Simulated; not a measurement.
Si17PN24 at 3 levels of theory: results, times and hardware

The system is a supercell of composition Si17PN24 with a charge of −1 per cell. A run at the HSE06 level (42 atoms, 1×1×1 shifted k mesh) needed 28 s, on 8 threads of an Intel Xeon Platinum 8259CL (Cascade Lake), building on an earlier run. Every run below took under a minute.

Cell: 42 atoms, edges of 7.663, 7.663 and 8.778 Å, angles of 90°, 90° and 120°, 10.63 Å³ per atom. Single points with forces, run with an electronic-structure code. Settings: no spin polarisation. Each one ran with 8 threads of an Intel Xeon Platinum 8259CL (Cascade Lake).

Method  Basis                         k mesh         Gap (eV)  Largest force (eV/Å)  Wall time  Notes
PBE     PAW (an earlier set), 420 eV  2×2×2 shifted  2.79      0.175                 9.6 s      started from an earlier run; also populations and analysis of states
r²SCAN  PAW (an earlier set), 500 eV  1×1×1 shifted  3.24      0.486                 6.9 s
HSE06   PAW (an earlier set), 420 eV  1×1×1 shifted  4.06      0.602                 28 s       started from an earlier run; also populations and analysis of states

No ratio to PBE is drawn for r²SCAN or HSE06, since the runs differ in settings.

The HSE06 run was launched with:
    dft run input.yaml --threads 8 --pin off --max-ram 18841MiB --backend cpu --events-out ev --progress --plain --runs-dir out

Times are wall-clock times, each measured once on a host shared with other jobs, which makes it rough. The times of the program are those of a development build of December 2026. Gaps lie between the cell's highest filled and lowest empty level on the k mesh. The 1×1×1 mesh is coarse, and a denser one would cost more. Results belong to these settings; their convergence is not shown here.
